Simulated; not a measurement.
# Timings for C6H5: r²SCAN, CCSD(T) and more

C6H5 (SMILES [C-]#CCC#CC) has 11 atoms, and is taken here with a charge of −1 and with spin multiplicity 1. A run at the CCSD(T)/def2-SVPD level (160 basis functions) needed 58 s, on 2 threads of an Intel Xeon at 2.7 GHz.

Neighbour distances: C–C 1.22 to 1.47 Å, C–H 1.10 to 1.11 Å. Single points, run with an electronic-structure code. Each one ran with 2 threads of an Intel Xeon at 2.7 GHz.

| Method | Basis | Energy (hartree) | Correlation energy (hartree) | Wall time | Notes |
| --- | --- | --- | --- | --- | --- |
| MP2 | def2-TZVPPD (307 functions) | −230.99081 | −0.95294 | 23 s | 6 frozen orbitals |
| CCSD(T) | def2-SVPD (160 functions) | −230.68492 | −0.89778 | 58 s | 6 frozen orbitals |

No ratio is drawn from the two times, since the runs differ in settings.

Another geometry was used too. Neighbour distances: C–C 1.20 to 1.51 Å, C–H 1.09 to 1.11 Å. Single point, run with an electronic-structure code. Settings: def2-SVPD (160 functions); no search from other starts. r²SCAN-D4 took 2.4 s on 2 threads of an Intel Xeon at 2.7 GHz. Result: energy −231.17978 hartree.

The CCSD(T)/def2-SVPD run was launched with `dft run input.yaml --threads 2 --pin off --max-ram 5220MiB --events-out events.jsonl --progress --plain --runs-dir runs`.

Each time is the wall time of a single run on a shared host, where other jobs can slow it. The times of the program are those of a development build of December 2026. Unless noted, its times include a search for a lower state from other starts. Results belong to these settings; their convergence is not shown here.
